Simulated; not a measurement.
# W3O8 at 3 levels of theory: results, times and hardware

W3O8 has 11 atoms, and is taken here as neutral and with spin multiplicity 1. A run at the PBE0-D4/def2-TZVP level (368 basis functions) needed 17 s, on 4 threads of an Arm Neoverse V2, building on an earlier run. Every run below took under a minute.

Neighbour distances: W–W 2.59 to 3.16 Å, W–O 1.71 to 2.08 Å, O–O 1.45 Å. Single points, run with an electronic-structure code. Settings: def2-TZVP (368 functions); no search from other starts; core potential; started from an earlier run. Each one ran with 4 threads of an Arm Neoverse V2.
- PBE-D4 (also forces): 9.5 s; energy −803.32006 hartree, HOMO–LUMO gap 1.14 eV, dipole 4.74 D
- r²SCAN-D4: 16 s; energy −803.57953 hartree, HOMO–LUMO gap 1.38 eV
- PBE0-D4: 17 s; energy −803.03701 hartree, HOMO–LUMO gap 2.89 eV

No ratio to PBE-D4 is drawn for r²SCAN-D4 or PBE0-D4, since the runs differ in settings.

The PBE0-D4 run was launched with `dft run in.yaml --threads 4 --pin off --events-out ev --progress --plain --max-ram 6963MiB`.

Times are wall-clock times, each measured once on a shared host, where other jobs can slow it. The times of the program are those of a development build of December 2026. The results hold for the settings shown, and need not be converged.
